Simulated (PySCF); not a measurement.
# C6H11N at 3 levels of theory: results, times and hardware

C6H11N (SMILES CCN1C=CCC1) has 18 atoms, and is taken here as neutral and with spin multiplicity 1. An NMR calculation at the PBE0/pcSseg-1 level (174 basis functions) finished in 24 s in PySCF, on 1 thread of an Intel Xeon Platinum 8488C (Sapphire Rapids). Every run below took under five minutes.

Neighbour distances: C–N 1.38 to 1.46 Å, C–C 1.33 to 1.54 Å, C–H 1.07 to 1.10 Å. NMR calculations, run with PySCF 2.14.0 (with in-house routines). Settings: pcSseg-1 (174 functions); density fitting.
- KT3: 63 s on 1 thread of an Intel Xeon at 2.7 GHz; mean C shielding 123.4 ppm, mean H shielding 28.88 ppm, HOMO–LUMO gap 4.24 eV
- PBE0 (also field gradients): 24 s on 1 thread of an Intel Xeon Platinum 8488C (Sapphire Rapids); mean C shielding 122.5 ppm, mean H shielding 28.86 ppm, HOMO–LUMO gap 6.21 eV
- ωB97X (continuum solvent, acetonitrile): 56 s on 1 thread of an Intel Xeon at 2.7 GHz; mean C shielding 125.5 ppm, mean H shielding 28.90 ppm, HOMO–LUMO gap 10.66 eV

No ratio to KT3 is drawn for PBE0 or ωB97X, since the runs differ in hardware or settings.

Each time is the wall time of a single run on a host shared with other jobs, which makes it rough. Results belong to these settings; their convergence is not shown here.
